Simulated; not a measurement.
# The cost of calculations on Zr2O

The system is a crystal of composition Zr2O. A relaxation of the atoms at the r²SCAN level (18 atoms, 6×6×4 k mesh) finished in 77 s, on 4 threads of a virtual AMD Turin (Zen 5).

Starting cell: 18 atoms, space group P312, edges of 5.650, 5.650 and 10.433 Å, angles of 90°, 90° and 120°, 16.02 Å³ per atom. Relaxations of the atoms, run with an electronic-structure code. Settings: a 6×6×4 k mesh; no spin polarisation.
- PBE (plane waves to 420 eV with PAW): 93 s on 4 threads of an Intel Xeon at 2.7 GHz; no gap
- PBEsol (plane waves to 420 eV with PAW): 47 s on 4 threads of a virtual AMD Turin (Zen 5); no gap
- r²SCAN (plane waves to 500 eV with PAW): 77 s on 4 threads of a virtual AMD Turin (Zen 5); no gap

No ratio to PBE is drawn for r²SCAN, since the runs differ in hardware and settings.

The r²SCAN run was launched with `dft run input.yaml --threads 4 --pin off --max-ram 10240MiB --backend cpu --events-out ev --progress --plain --runs-dir out`.

Each time is the wall time of a single run on a shared host, where other jobs can slow it. The program was a development build of December 2026, and later builds may differ in speed. The results hold for the settings shown, and need not be converged.
